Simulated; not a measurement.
# CLi: results and run times by method

CLi has 2 atoms, and is taken here with a charge of −1 and with spin multiplicity 1. A run at the CCSD(T)/cc-pVTZ-DK level (60 basis functions) took 7.5 s, on 1 thread of an Arm Neoverse V2.

Neighbour distances: Li–C 2.01 Å. Single points, run with an electronic-structure code. Each one ran with 1 thread of an Arm Neoverse V2.

| Method | Basis | Energy (hartree) | Correlation energy (hartree) | Wall time | Notes |
| --- | --- | --- | --- | --- | --- |
| PBE | 6-31++G** (38 functions) | −45.34812 | – | 13 s | unrestricted |
| r²SCAN | 6-31++G** (38 functions) | −45.39759 | – | 27 s | unrestricted |
| HF | 6-31++G** (38 functions) | −45.15939 | – | 0.84 s | unrestricted |
| B3LYP | 6-31++G** (38 functions) | −45.43530 | – | 16 s | unrestricted |
| PBE0 | 6-31++G** (38 functions) | −45.35542 | – | 12 s | unrestricted |
| ωB97M-V | 6-31++G** (38 functions) | −45.38418 | – | 32 s | unrestricted |
| B2PLYP | 6-31++G** (38 functions) | −45.36256 | – | 15 s | 2 frozen orbitals; unrestricted |
| RPA@PBE | 6-31++G** (38 functions) | −45.32827 | −0.19446 | 18 s | 2 frozen orbitals; unrestricted |
| FIC-NEVPT4(SD)(6,6) | 6-31G (18 functions) | −45.16264 | – | 2.1 s | frozen core |
| CCSD(T) | cc-pVTZ-DK (60 functions) | −45.31542 | −0.12985 | 7.5 s | 2 frozen orbitals; unrestricted; no search from other starts |

No ratio to PBE/6-31++G** is drawn for the higher levels, because of different settings or searches for a lower state. The highest filled level lies above zero in at least one run, where the extra charge is then held only by the finite basis. ⟨S²⟩ of the unrestricted determinant reaches 2.00, against 0.00 for a pure spin state.

The CCSD(T)/cc-pVTZ-DK run was launched with `dft run in.yaml --threads 1 --pin off --events-out ev --progress --plain --max-ram 2393MiB`.

Each time is the wall time of a single run on a host shared with other jobs, which makes it rough. The times of the program are those of a development build of December 2026. Unless noted, its times include a search for a lower state from other starts. Results belong to these settings; their convergence is not shown here.
